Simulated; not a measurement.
# How long does r²SCAN take for LuPO4?

The system is a crystal of composition LuPO4. A run at the r²SCAN level (12 atoms, 8×8×8 k mesh) needed 30 s, on 4 threads of an Intel Xeon Platinum 8259CL (Cascade Lake). Every run below took under a minute.

Cell: 12 atoms, space group I4_1/a, edges of 6.533 Å, angles of 136.9°, 136.9° and 62.7°, 10.73 Å³ per atom. Single points with forces, stress and populations, run with an electronic-structure code. Settings: an 8×8×8 k mesh; no spin polarisation. Hardware for each run: 4 threads of an Intel Xeon Platinum 8259CL (Cascade Lake).

| Method | Basis | Gap (eV) | Pressure (GPa) | Largest force (eV/Å) | Wall time | Notes |
| --- | --- | --- | --- | --- | --- | --- |
| LDA | PAW, 420 eV | 5.62 | −12.4 | 0.226 | 16 s |  |
| PBEsol | PAW, 420 eV | 5.70 | −6.2 | 0.020 | 16 s |  |
| r²SCAN | PAW, 500 eV | 6.43 | −6.7 | 0.467 | 30 s | also fields on a grid |

No ratio to LDA is drawn for r²SCAN, since the runs differ in settings.

Starting cell: 12 atoms, space group I4_1/a, edges of 6.532 Å, angles of 136.8°, 136.8° and 62.7°, 10.73 Å³ per atom. Relaxation at fixed volume, run with an electronic-structure code. Settings: plane waves to 500 eV with PAW; a 6×6×6 k mesh; no spin polarisation. r²SCAN took 53 s on 4 threads of an Arm Neoverse V2. Result: gap 6.44 eV.

The r²SCAN (single point) run was launched with `dft run input.yaml --threads 4 --pin off --max-ram 8192MiB --backend cpu --events-out ev --progress --plain --runs-dir out`.

Times are wall-clock times, each measured once on a shared host, where other jobs can slow it. The times of the program are those of a development build of December 2026. Gaps are read on the k mesh, which can miss the band edges. The results hold for the settings shown, and need not be converged.
